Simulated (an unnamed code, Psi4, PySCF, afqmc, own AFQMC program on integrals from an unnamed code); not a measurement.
# How long does CCSD(T) take for CH4N?

CH4N has 6 atoms, and is taken here with a charge of +1 and with spin multiplicity 1. A run at the CCSD(T)/def2-TZVP level (86 basis functions) finished in 9.6 s in the unnamed code, on 1 thread of an Arm Neoverse V1. Every run below took under ten minutes.

Neighbour distances: C–N 1.39 Å, N–H 1.01 Å, C–H 1.08 Å. Single points, computed with the unnamed code. Hardware for each run: 1 thread of an Arm Neoverse V1.

| Method | Basis | Energy (hartree) | Correlation energy (hartree) | HOMO–LUMO gap (eV) | Wall time | Notes |
| --- | --- | --- | --- | --- | --- | --- |
| PBE | def2-TZVP (86 functions) | −94.85799 | – | 5.51 | 3.6 s |  |
| SVWN5 | def2-TZVP (86 functions) | −94.13839 | – | 5.48 | 2.5 s |  |
| r²SCAN | def2-TZVP (86 functions) | −94.92024 | – | 5.98 | 6.3 s |  |
| HF | def2-TZVP (86 functions) | −94.38787 | – | 15.33 | 1.6 s |  |
| B3LYP | def2-TZVP (86 functions) | −94.98446 | – | 7.44 | 3.6 s |  |
| HSE06 | def2-TZVP (86 functions) | −94.85810 | – | 7.17 | 3.9 s |  |
| ωB97M-V | def2-TZVP (86 functions) | −94.93046 | – | 12.73 | 24 s |  |
| B2PLYP | def2-TZVP (86 functions) | −94.89660 | – | – | 5.1 s | 2 frozen orbitals |
| MP2 | def2-TZVP (86 functions) | −94.74052 | −0.35266 | – | 1.8 s | 2 frozen orbitals |
| RPA@PBE | def2-TZVP (86 functions) | −94.95924 | −0.59361 | – | 6.9 s | 2 frozen orbitals |
| CCSD(T) | def2-TZVP (86 functions) | −94.77992 | −0.39205 | – | 9.6 s | 2 frozen orbitals |
| CCSDT | STO-3G (14 functions) | −93.36520 | −0.16536 | – | 0.20 s | 2 frozen orbitals |
| CCSDT(Q) | STO-3G (14 functions) | −93.36521 | −0.16537 | – | 0.22 s | 2 frozen orbitals |
| CCSDTQ | STO-3G (14 functions) | −93.36521 | −0.16538 | – | 2.5 s | 2 frozen orbitals |
| full CI | STO-3G (14 functions) | −93.36525 | – | – | 3.9 s | 2 frozen orbitals |

At the same numerical settings on the same kind of machine, ωB97M-V/def2-TZVP took about 6.6 times as long as PBE/def2-TZVP, B2PLYP/def2-TZVP about 1.4 times and MP2/def2-TZVP about 0.51 times. A ratio under one can come from fewer iterations or a quieter host. No ratio to PBE/def2-TZVP is drawn for some of the others, because of different settings or searches for a lower state. MP2/def2-TZVP gives 90 % of the correlation energy of CCSD(T)/def2-TZVP.

The geometry is the same as above. Single points, computed with Psi4 1.11. Settings: def2-TZVP (86 functions).

| Method | Energy (hartree) | Correlation energy (hartree) | HOMO–LUMO gap (eV) | Hardware | Notes |
| --- | --- | --- | --- | --- | --- |
| PBE | −94.85799 | – | 5.51 | 1 thread, Intel Xeon at 2.5 GHz (Skylake/Cascade Lake) | also forces |
| r²SCAN | −94.92024 | – | 5.98 | 1 thread, Intel Xeon at 2.5 GHz (Skylake/Cascade Lake) |  |
| HF | −94.38787 | – | 15.33 | 1 thread, Intel Xeon Platinum 8259CL (Cascade Lake) | also forces |
| B3LYP | −94.98446 | – | 7.44 | 1 thread, Intel Xeon Platinum 8375C (Ice Lake) |  |
| DSD-PBEP86 | −94.80521 | – | – | 1 thread, Intel Xeon Platinum 8488C (Sapphire Rapids) | 2 frozen orbitals; density fitting for correlation |
| MP2 | −94.74052 | −0.35266 | – | 1 thread, Intel Xeon Platinum 8259CL (Cascade Lake) | 2 frozen orbitals |
| MP3 | −94.75793 | −0.37007 | – | 1 thread, Intel Xeon Platinum 8488C (Sapphire Rapids) | 2 frozen orbitals |
| CCSD | −94.76394 | −0.37607 | – | 1 thread, Intel Xeon Platinum 8259CL (Cascade Lake) | 2 frozen orbitals |

MP2 gives 94 % of the correlation energy of CCSD.

The geometry is the same as above. Single points, run with PySCF 2.14.0. Settings: STO-3G (14 functions).

| Method | Energy (hartree) | Correlation energy (hartree) | HOMO–LUMO gap (eV) | Hardware | Notes |
| --- | --- | --- | --- | --- | --- |
| PBE | −93.65106 | – | 5.84 | 1 thread, Arm Neoverse V2 |  |
| r²SCAN | −93.72312 | – | 6.31 | 1 thread, Arm Neoverse V2 |  |
| HF | −93.19983 | – | 16.52 | 1 thread, Arm Neoverse V1 |  |
| B3LYP | −93.76784 | – | 7.88 | 1 thread, Arm Neoverse V2 |  |
| B2PLYP | −93.62127 | – | – | 1 thread, AMD EPYC 7R43 (Zen 3) | 2 frozen orbitals |
| MP2 | −93.32585 | −0.12602 | – | 1 thread, Arm Neoverse V2 | 2 frozen orbitals |
| CISD | −93.34941 | −0.14958 | – | 1 thread, Arm Neoverse V2 | 2 frozen orbitals |
| CCSD(T) | −93.36469 | −0.16486 | – | 1 thread, Arm Neoverse V2 | 2 frozen orbitals |
| CCSDT(Q) | −93.36521 | −0.16537 | – | 1 thread, Arm Neoverse V2 | 2 frozen orbitals |

No ratio to PBE is drawn for the higher levels, because of different hardware or a very short run. CCSDT(Q) lies 0.52 millihartree below CCSD(T).

Neighbour distances: C–N 1.39 Å, N–H 1.01 Å, C–H 1.08 Å. Single point, run with afqmc (an in-house AFQMC program). Settings: 6-31G (26 functions); unrestricted; 12 correlated electrons; integrals made beforehand. AFQMC/HF (phaseless, with the HF trial state; statistical error 2.04 millihartree) result: energy −94.54407 hartree.

The CCSD(T)/def2-TZVP run was launched with `dft run in.yaml --threads 1 --pin off --max-ram 3480MiB --events-out events.jsonl --progress --plain --runs-dir runs`.

Times are wall-clock times, each measured once on a shared host, where other jobs can slow it. The times of the unnamed code are those of a development build of December 2026. Unless noted, its times include a search for a lower state from other starts. Results belong to these settings; their convergence is not shown here.
